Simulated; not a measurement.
# CuCdO5 at 2 levels of theory: results, times and hardware

The system is a crystal of composition CuCdO5. A run at the r²SCAN level (7 atoms, 8×8×6 k mesh) needed 1.9 min, on 1 thread of an Intel Xeon 6975P-C (Granite Rapids). Every run below took under five minutes.

Cell: 7 atoms, space group Cmmm, edges of 6.781, 6.781 and 5.847 Å, angles of 90°, 90° and 146.8°, 21.01 Å³ per atom. Single points with forces, stress and populations, computed with an electronic-structure code. Settings: an 8×8×6 k mesh; spin-polarised. Each one ran with 1 thread of an Intel Xeon 6975P-C (Granite Rapids).

| Method | Basis | Gap (eV) | Pressure (GPa) | Largest force (eV/Å) | Net moment (μB) | Wall time | Notes |
| --- | --- | --- | --- | --- | --- | --- | --- |
| PBE | PAW, 420 eV | none | 0.0 | 0.001 | 1.75 | 2.2 min | started from an earlier run; also bands on a path, DOS, Bader charges and fields on a grid |
| r²SCAN | PAW, 500 eV | none | −2.2 | 0.467 | 1.75 | 1.9 min |  |

No cost ratio is given, since the runs differ in settings.

The r²SCAN run was launched with `dft run input.yaml --threads 1 --pin off --max-ram 2560MiB --backend cpu --events-out ev --progress --plain --runs-dir out`.

Each time is the wall time of a single run on a host shared with other jobs, which makes it rough. The times of the program are those of a development build of December 2026. With spin, its times can include a search for a lower state. Some runs may not have reached the lowest state. The results hold for the settings shown, and need not be converged.
